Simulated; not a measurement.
# C9H6N2: results and run times by method

C9H6N2 (SMILES Cc1cccc(C#N)c1C#N) has 17 atoms, and is taken here as neutral and with spin multiplicity 1. A run at the r²SCAN-D4/def2-SVP level (184 basis functions) finished in 0.88 s, on 8 threads of an Intel Xeon 6975P-C (Granite Rapids). Every run below took under ten seconds.

Neighbour distances: C–N 1.15 Å, C–C 1.38 to 1.49 Å, C–H 1.08 to 1.09 Å. Single points, run with an electronic-structure code. Each run used 8 threads of an Intel Xeon 6975P-C (Granite Rapids).
- r²SCAN-D4 (def2-SVP, 184 functions; no search from other starts): 0.88 s; energy −455.44503 hartree, HOMO–LUMO gap 4.28 eV
- HF (STO-3G, 61 functions): 0.16 s; energy −447.57214 hartree

No ratio is drawn from the two times, since the runs differ in settings.

The r²SCAN-D4/def2-SVP run was launched with `dft run input.yaml --threads 8 --pin off --max-ram 20880MiB --events-out events.jsonl --progress --plain --runs-dir runs`.

Times are wall-clock times, each measured once on a host shared with other jobs, which makes it rough. The program was a development build of December 2026, and later builds may differ in speed. Unless noted, its times include a search for a lower state from other starts. Results belong to these settings; their convergence is not shown here.
